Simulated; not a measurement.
The cost of calculations on C2H7BOSi

C2H7BOSi (SMILES CC1[SiH2]B1O) has 12 atoms, and is taken here as neutral and with spin multiplicity 1. A run at the CCSD(T)/def2-TZVPP level (264 basis functions) needed 2.0 min, on 4 threads of an Arm Neoverse V2. Every run below took under five minutes.

Neighbour distances include: Si–C 1.94 Å, B–Si 1.95 Å, B–O 1.34 Å, C–C 1.51 Å. Single points, computed with an electronic-structure code. Each one ran with 4 threads of an Arm Neoverse V2.

Method     Basis                       Energy (hartree)  Correlation energy (hartree)  HOMO–LUMO gap (eV)  Dipole (D)  Wall time  Notes
PBE-D4     def2-TZVPP (264 functions)  −469.68803        –                             3.54                0.73        2.1 s      also forces
r²SCAN-D4  def2-TZVPP (264 functions)  −469.93390        –                             3.97                0.73        4.0 s      also forces
PBE0-D4    def2-TZVPP (264 functions)  −469.73373        –                             5.56                –           2.4 s
ωB97M-V    def2-TZVPP (264 functions)  −469.95741        –                             9.62                0.84        9.0 s      also forces
ωB97X-V    def2-TZVPP (264 functions)  −469.96088        –                             9.99                –           6.5 s
B2PLYP     def2-TZVPP (264 functions)  −469.78756        –                             –                   –           4.6 s      9 frozen orbitals
MP2        def2-QZVPP (508 functions)  −469.23129        −0.85890                      –                   –           19 s       9 frozen orbitals
CCSD(T)    def2-TZVPP (264 functions)  −469.23832        −0.88301                      –                   –           2.0 min    9 frozen orbitals

With matching settings and hardware, r²SCAN-D4/def2-TZVPP took about 1.9 times as long as PBE-D4/def2-TZVPP, and ωB97M-V/def2-TZVPP about 4.3 times. No ratio to PBE-D4/def2-TZVPP is drawn for the other higher levels, since the runs differ in settings.

Neighbour distances at the start include: Si–C 1.76 Å, B–Si 2.10 Å, B–O 1.39 Å, C–C 1.47 Å. Geometry optimisations, run with an electronic-structure code.

Method     Basis                     Energy (hartree)  Dipole (D)  Wall time  Hardware
PBE-D4     def2-SVP (109 functions)  −469.38300        0.91        17 s       4 threads, Arm Neoverse V2
r²SCAN-D4  6-31G (63 functions)      −469.74859        1.00        2.5 min    1 thread, AMD EPYC (Zen 3)
CAM-B3LYP  def2-SVP (109 functions)  −469.66506        1.11        47 s       2 threads, Arm Neoverse V2

No ratio to PBE-D4/def2-SVP is drawn for r²SCAN-D4/6-31G or CAM-B3LYP/def2-SVP, since the runs differ in hardware and settings.

The CCSD(T)/def2-TZVPP run was launched with:
    dft run in.yaml --threads 4 --pin off --events-out ev --progress --plain --max-ram 10444MiB

Times are wall-clock times, each measured once on a shared host, where other jobs can slow it. The program was a development build of December 2026, and later builds may differ in speed. Unless noted, its times include a search for a lower state from other starts. Results belong to these settings; their convergence is not shown here.
